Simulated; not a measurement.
# How long does CCSD(T) take for BGeSiH5Cl2?

BGeSiH5Cl2 (SMILES [SiH3][GeH2][B](Cl)Cl) has 10 atoms, and is taken here as neutral and with spin multiplicity 1. A run at the CCSD(T)/def2-TZVPP level (275 basis functions) finished in 3.5 s, on one NVIDIA H100 GPU and 2 threads of an AMD EPYC 7R13 (Zen 3). Every run below took under ten seconds.

Neighbour distances include: Ge–Si 2.38 Å, B–Ge 2.06 Å, B–Cl 1.74 Å, Ge–H 1.54 Å. Single points, run with an electronic-structure code. Hardware for each run: one NVIDIA H100 GPU and 2 threads of an AMD EPYC 7R13 (Zen 3).

| Method | Basis | Energy (hartree) | Correlation energy (hartree) | HOMO–LUMO gap (eV) | Dipole (D) | Wall time | Notes |
| --- | --- | --- | --- | --- | --- | --- | --- |
| PBE-D4 | def2-TZVPP (275 functions) | −3313.99067 | – | 3.85 | 0.43 | 2.1 s | also forces |
| r²SCAN-D4 | def2-TZVPP (275 functions) | −3314.76138 | – | 4.34 | 0.54 | 2.5 s | also forces |
| PBE0-D4 | def2-TZVPP (275 functions) | −3314.15670 | – | 5.85 | – | 1.6 s |  |
| ωB97M-V | def2-TZVPP (275 functions) | −3314.66385 | – | 9.86 | 0.51 | 2.8 s | also forces |
| ωB97X-V | def2-TZVPP (275 functions) | −3314.49514 | – | 10.22 | – | 2.8 s |  |
| B2PLYP | def2-TZVPP (275 functions) | −3314.09048 | – | – | – | 1.8 s | 25 frozen orbitals |
| MP2 | def2-QZVPP (506 functions) | −3312.27113 | −1.18254 | – | – | 3.6 s | 25 frozen orbitals |
| CCSD(T) | def2-TZVPP (275 functions) | −3311.97925 | −0.96735 | – | – | 3.5 s | 25 frozen orbitals |

No ratio to PBE-D4/def2-TZVPP is drawn for the higher levels, because of different settings or a GPU on a shared host.

The CCSD(T)/def2-TZVPP run was launched with `dft run in.yaml --threads 2 --pin off --events-out ev --progress --plain --max-ram 31744MiB --backend cuda --devices 0, --max-vram 18GiB`.

Each time is the wall time of a single run on a host shared with other jobs, which makes it rough. Other jobs may have used the GPU too. The times of the program are those of a development build of December 2026. Unless noted, its times include a search for a lower state from other starts. Results belong to these settings; their convergence is not shown here.
